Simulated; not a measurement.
# TiBr: results and run times by method

The system is a crystal of composition TiBr. A run at the r²SCAN level (4 atoms, 12×12×4 k mesh) finished in 12 s, on 1 thread of an Intel Xeon 6975P-C (Granite Rapids). Every run below took under a minute.

Cell: 4 atoms, space group P-3m1, edges of 3.349, 3.349 and 10.218 Å, angles of 90°, 90° and 120°, 24.82 Å³ per atom. Single points with forces and stress, run with an electronic-structure code. Settings: a 12×12×4 k mesh; no spin polarisation. Hardware for each run: 1 thread of an Intel Xeon 6975P-C (Granite Rapids).

| Method | Basis | Gap (eV) | Pressure (GPa) | Largest force (eV/Å) | Wall time | Notes |
| --- | --- | --- | --- | --- | --- | --- |
| PBE | PAW, 420 eV | none | 0.0 | 0.002 | 36 s | also bands on a path, DOS, Bader charges, populations and fields on a grid |
| r²SCAN | PAW, 500 eV | none | −0.7 | 0.095 | 12 s |  |

No ratio is drawn from the two times, since the runs differ in settings.

The r²SCAN run was launched with `dft run input.yaml --threads 1 --pin off --max-ram 2560MiB --backend cpu --events-out ev --progress --plain --runs-dir out`.

Times are wall-clock times, each measured once on a shared host, where other jobs can slow it. The program was a development build of December 2026, and later builds may differ in speed. The results hold for the settings shown, and need not be converged.
